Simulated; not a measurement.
# How long does HSE06 take for KNbO3?

The system is an interface cell of composition KNbO3. A run at the HSE06 level (5 atoms, 4×4×2 k mesh) took 39 s, on one NVIDIA H100 GPU and 2 threads of an AMD EPYC 7R13 (Zen 3). Every run below took under a minute.

Cell: 5 atoms, edges of 3.985, 3.985 and 3.987 Å, angles of 90°. Single points with forces, populations and analysis of states, run with an electronic-structure code. Settings: a 4×4×2 k mesh; no spin polarisation. Hardware for each run: one NVIDIA H100 GPU and 2 threads of an AMD EPYC 7R13 (Zen 3).
- r²SCAN (plane waves to 500 eV with PAW; also fields on a grid): 13 s; gap 1.80 eV
- HSE06 (plane waves to 420 eV with PAW): 39 s; gap 2.67 eV

No cost ratio is given, since the runs differ in settings.

The HSE06 run was launched with `dft run in.yaml --threads 2 --pin off --max-ram 30400MiB --runs-dir r --events-out ev --progress --plain --backend cuda --devices 0, --max-vram 18GiB`.

Each time is the wall time of a single run on a shared host, where other jobs can slow it. Other jobs may have used the GPU too. The times of the program are those of a development build of December 2026. Gaps lie between the cell's highest filled and lowest empty level on the k mesh. The 4×4×2 mesh is coarse, and a denser one would cost more. Results belong to these settings; their convergence is not shown here.
